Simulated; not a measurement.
# Hg3CdO4 at 2 levels of theory: results, times and hardware

The system is a crystal of composition Hg3CdO4. A run at the r²SCAN level (8 atoms, 8×8×8 k mesh) finished in 46 s, on 2 threads of an Arm Neoverse V2. Every run below took under a minute.

Cell: 8 atoms, space group I-42m, edges of 6.345 Å, angles of 131.8°, 131.8° and 70.5°, 17.38 Å³ per atom. Single points with forces, stress and bands on a path, run with an electronic-structure code. Settings: an 8×8×8 k mesh; no spin polarisation. Each run used 2 threads of an Arm Neoverse V2.

| Method | Basis | Gap (eV) | Pressure (GPa) | Largest force (eV/Å) | Wall time |
| --- | --- | --- | --- | --- | --- |
| PBE | PAW, 420 eV | none | 3.8 | 0.014 | 22 s |
| r²SCAN | PAW, 500 eV | none | 0.0 | 0.002 | 46 s |

No cost ratio is given, since the runs differ in settings.

The r²SCAN run was launched with `dft run input.yaml --threads 2 --pin off --max-ram 3686MiB --backend cpu --events-out ev --progress --plain --runs-dir out`.

Each time is the wall time of a single run on a shared host, where other jobs can slow it. The program was a development build of December 2026, and later builds may differ in speed. Results belong to these settings; their convergence is not shown here.
